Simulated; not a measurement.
# Timings for CH4NSi2: PBE, CCSD(T) and more

CH4NSi2 has 8 atoms, and is taken here with a charge of −1 and with spin multiplicity 1. A run at the CCSD(T)/def2-TZVPPD level (238 basis functions) needed 8.6 min, on 2 threads of an Arm Neoverse V2. Every run below took under ten minutes.

Neighbour distances: Si–Si 2.34 Å, Si–C 1.89 Å, C–N 1.16 Å, Si–H 1.50 to 1.53 Å. Single points, computed with an electronic-structure code. Settings: def2-TZVPPD (238 functions). Each one ran with 2 threads of an Arm Neoverse V2.

| Method | Energy (hartree) | Correlation energy (hartree) | HOMO–LUMO gap (eV) | Wall time | Notes |
| --- | --- | --- | --- | --- | --- |
| PBE-D4 | −673.91908 | – | – | 3.0 s |  |
| r²SCAN-D4 | −674.21837 | – | – | 6.0 s |  |
| B3LYP-D4 | −674.38654 | – | – | 4.7 s |  |
| PBE0-D4 | −673.97235 | – | 4.87 | 4.4 s |  |
| ωB97M-V | −674.24801 | – | – | 15 s |  |
| CCSD(T) | −673.24399 | −0.67209 | – | 8.6 min | 12 frozen orbitals |

At the same numerical settings on the same kind of machine, r²SCAN-D4 took about 2.0 times as long as PBE-D4, ωB97M-V about 5.1 times and CCSD(T) about 170 times.

The CCSD(T) run was launched with `dft run in.yaml --threads 2 --pin off --events-out ev --progress --plain --max-ram 4352MiB`.

Each time is the wall time of a single run on a host shared with other jobs, which makes it rough. The times of the program are those of a development build of December 2026. Unless noted, its times include a search for a lower state from other starts. Results belong to these settings; their convergence is not shown here.
